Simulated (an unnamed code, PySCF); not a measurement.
# C5HF3O: results and run times by method

C5HF3O (SMILES C#CC(=O)C(F)=C(F)F) has 10 atoms, and is taken here as neutral and with spin multiplicity 1. A run at the CCSD(T)/def2-SVP level (131 basis functions) needed 35 s in the unnamed code, on 4 threads of an Arm Neoverse V1.

Neighbour distances: C–F 1.30 to 1.34 Å, C–O 1.22 Å, C–C 1.21 to 1.48 Å, C–H 1.07 Å. Single points, computed with the unnamed code. Each one ran with 4 threads of an Arm Neoverse V1.

| Method | Basis | Energy (hartree) | Correlation energy (hartree) | Wall time | Notes |
| --- | --- | --- | --- | --- | --- |
| MP2 | def2-TZVPP (293 functions) | −564.91604 | −1.71524 | 8.7 s | 9 frozen orbitals |
| CCSD(T) | def2-SVP (131 functions) | −563.93813 | −1.42045 | 35 s | 9 frozen orbitals |

No cost ratio is given, since the runs differ in settings.

Another geometry was used too. Neighbour distances: C–F 1.31 to 1.34 Å, C–O 1.21 Å, C–C 1.20 to 1.49 Å, C–H 1.05 Å. TDDFT calculation with polarisability, run with PySCF 2.14.0 (with in-house routines). Settings: def2-SVPD (200 functions); density fitting; PBE0 (6 singlets and 2 triplets). Result: lowest singlet excitation 3.72 eV, HOMO–LUMO gap 5.44 eV.

Another geometry was used too. Neighbour distances: C–F 1.32 to 1.34 Å, C–O 1.20 Å, C–C 1.20 to 1.49 Å, C–H 1.05 Å. Single point, run with the unnamed code. Settings: def2-SVP (131 functions); no search from other starts. r²SCAN-D4 took 1.8 s on 4 threads of an Arm Neoverse V1. Result: energy −565.04996 hartree.

The CCSD(T)/def2-SVP run was launched with `dft run input.yaml --threads 4 --pin off --max-ram 7830MiB --events-out events.jsonl --progress --plain --runs-dir runs`.

Times are wall-clock times, each measured once on a shared host, where other jobs can slow it. The times of the unnamed code are those of a development build of December 2026. Unless noted, its times include a search for a lower state from other starts. Results belong to these settings; their convergence is not shown here.
